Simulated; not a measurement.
# How long does CCSD(T) take for C3H8BN?

C3H8BN has 13 atoms, and is taken here as neutral and with spin multiplicity 1. A run at the CCSD(T)/def2-TZVPP level (267 basis functions) took 85 s, on 4 threads of an Intel Xeon Platinum 8488C (Sapphire Rapids). Every run below took under five minutes.

Neighbour distances include: C–N 1.45 to 1.47 Å, B–N 1.59 Å, C–C 1.50 Å, B–C 1.52 to 1.58 Å. Single points, computed with an electronic-structure code. Hardware for each run: 4 threads of an Intel Xeon Platinum 8488C (Sapphire Rapids).

| Method | Basis | Energy (hartree) | Correlation energy (hartree) | HOMO–LUMO gap (eV) | Dipole (D) | Wall time | Notes |
| --- | --- | --- | --- | --- | --- | --- | --- |
| LDA | def2-TZVPP (267 functions) | −196.90283 | – | 5.09 | – | 1.0 s |  |
| revPBE-D4 | def2-TZVPP (267 functions) | −198.72091 | – | 5.11 | – | 1.5 s |  |
| B97M-V | def2-TZVPP (267 functions) | −198.75676 | – | 5.54 | – | 4.6 s |  |
| r²SCAN-D4 | def2-TZVPP (267 functions) | −198.62834 | – | 5.94 | 3.19 | 2.9 s | also forces |
| HSE06-D4 | def2-TZVPP (267 functions) | −198.50084 | – | 6.29 | – | 2.1 s |  |
| PBE0-D4 | def2-TZVPP (267 functions) | −198.51372 | – | 7.06 | – | 1.9 s |  |
| ωB97X-V | def2-TZVPP (267 functions) | −198.69530 | – | 11.23 | – | 4.8 s |  |
| PBE-QIDH | def2-TZVPP (267 functions) | −198.47598 | – | – | – | 3.8 s | 5 frozen orbitals |
| MP2 | def2-QZVPP (525 functions) | −198.29256 | −0.88922 | – | – | 19 s | 5 frozen orbitals |
| RPA@PBE | def2-TZVPP (267 functions) | −198.72721 | −1.37781 | – | – | 4.0 s | 5 frozen orbitals |
| CCSD(T) | def2-TZVPP (267 functions) | −198.30707 | −0.91296 | – | – | 85 s | 5 frozen orbitals |

On like hardware and at like settings, PBE-QIDH/def2-TZVPP took about 3.8 times as long as LDA/def2-TZVPP, RPA@PBE/def2-TZVPP about 4.0 times and CCSD(T)/def2-TZVPP about 85 times. No ratio to LDA/def2-TZVPP is drawn for r²SCAN-D4/def2-TZVPP or MP2/def2-QZVPP, since the runs differ in settings.

The CCSD(T)/def2-TZVPP run was launched with `dft run in.yaml --threads 4 --pin off --events-out ev --progress --plain --max-ram 10444MiB`.

Times are wall-clock times, each measured once on a host shared with other jobs, which makes it rough. The program was a development build of December 2026, and later builds may differ in speed. Unless noted, its times include a search for a lower state from other starts. Results belong to these settings; their convergence is not shown here.
